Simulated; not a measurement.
Timings for HgF3: PBE, CCSD(T) and more

HgF3 has 4 atoms, and is taken here with a charge of −1 and with spin multiplicity 1. A run at the CCSD(T)/def2-TZVPPD level (182 basis functions) finished in 3.6 min, on 2 threads of an Arm Neoverse V1, building on an earlier run. Every run below took under five minutes.

Neighbour distances: Hg–F 2.11 Å. Single points, run with an electronic-structure code. Settings: no search from other starts; core potential; started from an earlier run. Each run used 2 threads of an Arm Neoverse V1.

Method      Basis                        Energy (hartree)  Correlation energy (hartree)  HOMO–LUMO gap (eV)  Wall time  Notes
LDA         def2-TZVPD (166 functions)   −451.11783        –                             3.30                1.1 s
PBE-D4      def2-TZVPD (166 functions)   −452.99593        –                             3.38                1.9 s
r²SCAN-D4   def2-TZVPD (166 functions)   −453.17636        –                             3.87                3.9 s
B3LYP-D4    def2-TZVPD (166 functions)   −453.29344        –                             5.40                2.5 s
HSE06-D4    def2-TZVPD (166 functions)   −452.92395        –                             5.18                2.8 s
r²SCANh-D4  def2-TZVPD (166 functions)   −453.13105        –                             4.85                4.2 s
PBE-QIDH    def2-TZVPD (166 functions)   −452.71609        –                             –                   4.7 s      3 frozen orbitals
MP2         def2-TZVPD (166 functions)   −452.24506        −1.23794                      –                   2.3 s      3 frozen orbitals
RPA@PBE     def2-TZVPD (166 functions)   −452.68148        −1.76251                      –                   4.6 s      3 frozen orbitals
CCSD(T)     def2-TZVPPD (182 functions)  −452.45142        −1.44261                      –                   3.6 min    3 frozen orbitals

No ratio to PBE-D4/def2-TZVPD is drawn for the higher levels, because of different settings or a start from an earlier run.

The CCSD(T)/def2-TZVPPD run was launched with:
    dft run in.yaml --threads 2 --pin off --events-out ev --progress --plain --max-ram 4352MiB

Each time is the wall time of a single run on a host shared with other jobs, which makes it rough. The program was a development build of December 2026, and later builds may differ in speed. Results belong to these settings; their convergence is not shown here.
